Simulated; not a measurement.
# What PBE0 and CCSD(T) cost for Si3H4

Si3H4 has 7 atoms, and is taken here as neutral and with spin multiplicity 1. A run at the CCSD(T)/def2-TZVP level (135 basis functions) needed 6.6 s, on 2 threads of an Arm Neoverse V1. Every run below took under ten seconds.

Neighbour distances: Si–Si 2.20 to 2.74 Å, Si–H 1.48 to 1.73 Å. Single points, run with an electronic-structure code. Each run used 2 threads of an Arm Neoverse V1.

| Method | Basis | Energy (hartree) | Correlation energy (hartree) | HOMO–LUMO gap (eV) | Dipole (D) | Wall time | Notes |
| --- | --- | --- | --- | --- | --- | --- | --- |
| PBE0 | def2-TZVPD (165 functions) | −870.44550 | – | 3.97 | 1.01 | 4.5 s | also forces |
| CCSD(T) | def2-TZVP (135 functions) | −869.44823 | −0.41395 | – | – | 6.6 s | 15 frozen orbitals |

No ratio is drawn from the two times, since the runs differ in settings.

The CCSD(T)/def2-TZVP run was launched with `dft run input.yaml --threads 2 --pin off --max-ram 4350MiB --events-out events.jsonl --progress --plain --runs-dir runs`.

Times are wall-clock times, each measured once on a host shared with other jobs, which makes it rough. The times of the program are those of a development build of December 2026. Unless noted, its times include a search for a lower state from other starts. The results hold for the settings shown, and need not be converged.
